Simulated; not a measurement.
# What PBE and CCSD(T) cost for CH2BFSi

CH2BFSi has 6 atoms, and is taken here as neutral and with spin multiplicity 1. A run at the CCSD(T)/def2-TZVPP level (163 basis functions) finished in 17 s, on 2 threads of an Arm Neoverse V2.

Neighbour distances include: Si–C 1.76 Å, B–Si 2.15 Å, B–F 1.33 Å, B–C 1.45 Å. Single points, computed with an electronic-structure code. Settings: def2-TZVPP (163 functions). Hardware for each run: 2 threads of an Arm Neoverse V2.
- PBE-D4: 1.2 s; energy −453.23792 hartree
- r²SCAN-D4: 2.7 s; energy −453.45799 hartree
- B3LYP-D4: 1.8 s; energy −453.59956 hartree
- PBE0-D4: 1.6 s; energy −453.26977 hartree, HOMO–LUMO gap 5.55 eV
- ωB97M-V: 5.5 s; energy −453.50096 hartree
- CCSD(T) (8 frozen orbitals): 17 s; energy −452.81355 hartree, correlation energy −0.65750 hartree

At the same numerical settings on the same kind of machine, r²SCAN-D4 took about 2.2 times as long as PBE-D4, ωB97M-V about 4.6 times and CCSD(T) about 14 times.

The CCSD(T) run was launched with `dft run in.yaml --threads 2 --pin off --events-out ev --progress --plain --max-ram 4352MiB`.

Times are wall-clock times, each measured once on a shared host, where other jobs can slow it. The times of the program are those of a development build of December 2026. Unless noted, its times include a search for a lower state from other starts. The results hold for the settings shown, and need not be converged.
